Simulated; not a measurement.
# GaSiNF2: results and run times by method

GaSiNF2 has 5 atoms, and is taken here with a charge of +1 and with spin multiplicity 2. A run at the r²SCAN-D4/def2-SVP level (92 basis functions) needed 1.5 s, on 2 threads of an Intel Xeon 6975P-C (Granite Rapids). Every run below took under ten seconds.

Neighbour distances: Si–F 1.62 Å, Si–N 1.61 Å. No bond of normal length joins SiNF2 and Ga, which come within 2.64 Å. Single points, run with an electronic-structure code. Settings: unrestricted. Each run used 2 threads of an Intel Xeon 6975P-C (Granite Rapids).
- r²SCAN-D4 (def2-SVP, 92 functions; no search from other starts): 1.5 s; energy −2467.82180 hartree
- HF (STO-3G, 42 functions): 3.9 s; energy −2436.11522 hartree

No ratio is drawn from the two times, since the runs differ in settings. ⟨S²⟩ of the unrestricted determinant reaches 2.31, against 0.75 for a pure spin state.

The r²SCAN-D4/def2-SVP run was launched with `dft run input.yaml --threads 2 --pin off --max-ram 4350MiB --events-out events.jsonl --progress --plain --runs-dir runs`.

Times are wall-clock times, each measured once on a host shared with other jobs, which makes it rough. The program was a development build of December 2026, and later builds may differ in speed. Unless noted, its times include a search for a lower state from other starts. The results hold for the settings shown, and need not be converged.
